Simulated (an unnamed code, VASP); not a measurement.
# What r²SCAN cost for CaTlI3

The system is a crystal of composition CaTlI3. A relaxation of cell and atoms at the r²SCAN+rVV10 level (10 atoms, 4×4×4 k mesh) took 3.6 h in VASP, with 1 MPI rank on an AMD EPYC (Zen 5).

Starting cell: 10 atoms, space group I4/mcm, edges of 8.512 Å, angles of 119.5°, 119.5° and 90.8°, 43.91 Å³ per atom. Relaxation of cell and atoms, computed with VASP 6.6.1. Settings: plane waves to 550 eV with PAW (Ca_sv, I, Tl_d); a 4×4×4 k mesh; no spin polarisation. r²SCAN+rVV10 took 3.6 h with 1 MPI rank on an AMD EPYC (Zen 5). Result: relaxed volume 45.29 Å³/atom, gap 0.19 eV.

The time of r²SCAN+rVV10 includes a first relaxation with PBE, which took 49 min.

Starting cell: 10 atoms, space group I4/mcm, edges of 8.310 Å, angles of 120.2°, 120.2° and 89.7°, 40.48 Å³ per atom. Relaxation of cell and atoms, computed with the unnamed code. Further output: fields on a grid. Settings: plane waves to 420 eV with PAW; a 4×4×4 k mesh; no spin polarisation. PBEsol result: relaxed volume 43.91 Å³/atom, gap 0.20 eV.

Each step of the r²SCAN+rVV10 run was launched with `mpirun -np 1 vasp_std > vasp.out`.

Each time is the wall time of a single run on a shared host, where other jobs can slow it. The unnamed code was a development build of December 2026. Gaps are read on the k mesh, which can miss the band edges. Results belong to these settings; their convergence is not shown here.
